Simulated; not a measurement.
The cost of calculations on NaSi

NaSi has 2 atoms, and is taken here as neutral and with spin multiplicity 6, which need not be its ground state. A run at the CCSD(T)/def2-QZVPP level (128 basis functions) needed 3.9 s, on 4 threads of an Arm Neoverse V2. Every run below took under a minute.

Neighbour distances: Na–Si 2.70 Å. Single points, run with an electronic-structure code. Settings: def2-QZVPP (128 functions); unrestricted.

Method   Energy (hartree)  Correlation energy (hartree)  Wall time  Hardware                    Notes
BLYP     −451.47533        –                             3.4 s      1 thread, Arm Neoverse V2
PBE      −451.22280        –                             3.4 s      1 thread, Arm Neoverse V2
B97M-V   −451.36422        –                             14 s       1 thread, Arm Neoverse V2
r²SCAN   −451.44766        –                             7.0 s      1 thread, Arm Neoverse V2
HF       −450.59315        –                             2.2 s      1 thread, Arm Neoverse V2
B3LYP    −451.50829        –                             4.0 s      1 thread, Arm Neoverse V2
PBE0     −451.26847        –                             3.6 s      1 thread, Arm Neoverse V2
ωB97M-V  −451.43233        –                             14 s       1 thread, Arm Neoverse V2
B2PLYP   −451.24086        –                             6.0 s      1 thread, Arm Neoverse V2   10 frozen orbitals
CCSD(T)  −450.62819        −0.03502                      3.9 s      4 threads, Arm Neoverse V2  10 frozen orbitals

No ratio to PBE is drawn for the higher levels, because of different hardware or searches for a lower state.

The CCSD(T) run was launched with:
    dft run in.yaml --threads 4 --pin off --events-out ev --progress --plain --max-ram 9574MiB

Each time is the wall time of a single run on a host shared with other jobs, which makes it rough. The times of the program are those of a development build of December 2026. Unless noted, its times include a search for a lower state from other starts. The results hold for the settings shown, and need not be converged.
